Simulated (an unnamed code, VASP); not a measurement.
# Timings for PtPd2Sb2: r²SCAN

The system is a crystal of composition PtPd2Sb2. A relaxation of cell and atoms at the r²SCAN+rVV10 level (5 atoms, 8×8×8 k mesh) needed 2.2 h in VASP, with 1 MPI rank on an Intel Xeon.

Starting cell: 5 atoms, space group Immm, edges of 5.368 Å, angles of 140.3°, 100.8° and 92.5°, 18.53 Å³ per atom. Relaxation of cell and atoms, run with VASP 6.6.1. Settings: plane waves to 550 eV with PAW (Pd, Pt, Sb); an 8×8×8 k mesh; no spin polarisation. r²SCAN+rVV10 took 2.2 h with 1 MPI rank on an Intel Xeon. Result: relaxed volume 18.82 Å³/atom, no gap.

The time of r²SCAN+rVV10 includes a first relaxation with PBE, which took 19 min.

Starting cell: 5 atoms, space group Immm, edges of 5.984 Å, angles of 145.7°, 108.5° and 81.7°, 22.31 Å³ per atom. Relaxation of cell and atoms, computed with the unnamed code. Settings: plane waves to 420 eV with PAW; a 6×6×6 k mesh; no spin polarisation; PBEsol. Result: relaxed volume 18.53 Å³/atom, no gap.

Each step of the r²SCAN+rVV10 run was launched with `mpirun -np 1 vasp_std > vasp.out`.

Times are wall-clock times, each measured once on a shared host, where other jobs can slow it. The unnamed code was a development build of December 2026. The results hold for the settings shown, and need not be converged.
